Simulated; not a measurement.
Timings for C2H2F6OTi: LDA, CCSD(T) and more

C2H2F6OTi (SMILES FC(F)(F)C[O][Ti]([F])([F])[F]) has 12 atoms, and is taken here as neutral and with spin multiplicity 1. A run at the CCSD(T)/def2-TZVPP level (371 basis functions) finished in 3.7 min, on one NVIDIA H100 GPU and 4 threads of an AMD EPYC 7R13 (Zen 3). Every run below took under five minutes.

Neighbour distances include: Ti–F 1.75 Å, Ti–O 1.76 Å, C–F 1.33 to 1.34 Å, C–O 1.38 Å. Single points, run with an electronic-structure code. Each run used one NVIDIA H100 GPU and 4 threads of an AMD EPYC 7R13 (Zen 3).

Method     Basis                       Energy (hartree)  Correlation energy (hartree)  HOMO–LUMO gap (eV)  Dipole (D)  Wall time  Notes
LDA        def2-TZVPP (371 functions)  −1594.78056       –                             4.76                –           7.0 s
BLYP-D4    def2-TZVPP (371 functions)  −1601.78847       –                             4.82                –           10 s
B97M-V     def2-TZVPP (371 functions)  −1601.35315       –                             5.31                –           10 s
r²SCAN-D4  def2-TZVPP (371 functions)  −1601.46916       –                             5.22                2.66        8.5 s      also forces
HSE06-D4   def2-TZVPP (371 functions)  −1600.82403       –                             6.60                –           7.0 s
LC-ωPBE    def2-TZVPP (371 functions)  −1601.19504       –                             12.53               –           8.1 s
PBE0-D4    def2-TZVPP (371 functions)  −1600.86356       –                             7.39                –           8.0 s
PBE-QIDH   def2-TZVPP (371 functions)  −1600.64556       –                             –                   –           8.5 s      14 frozen orbitals
MP2        def2-QZVPP (666 functions)  −1600.15561       −2.69432                      –                   –           10 s       14 frozen orbitals
RPA@PBE    def2-TZVPP (371 functions)  −1600.94821       −3.73412                      –                   –           15 s       14 frozen orbitals
CCSD(T)    def2-TZVPP (371 functions)  −1599.98621       −2.57341                      –                   –           3.7 min    14 frozen orbitals

No ratio to LDA/def2-TZVPP is drawn for the higher levels, because of different settings or a GPU on a shared host.

The CCSD(T)/def2-TZVPP run was launched with:
    dft run in.yaml --threads 4 --pin off --events-out ev --progress --plain --max-ram 66560MiB --backend cuda --devices 0, --max-vram 37GiB

Times are wall-clock times, each measured once on a host shared with other jobs, which makes it rough. Other jobs may have used the GPU too. The times of the program are those of a development build of December 2026. Unless noted, its times include a search for a lower state from other starts. The results hold for the settings shown, and need not be converged.
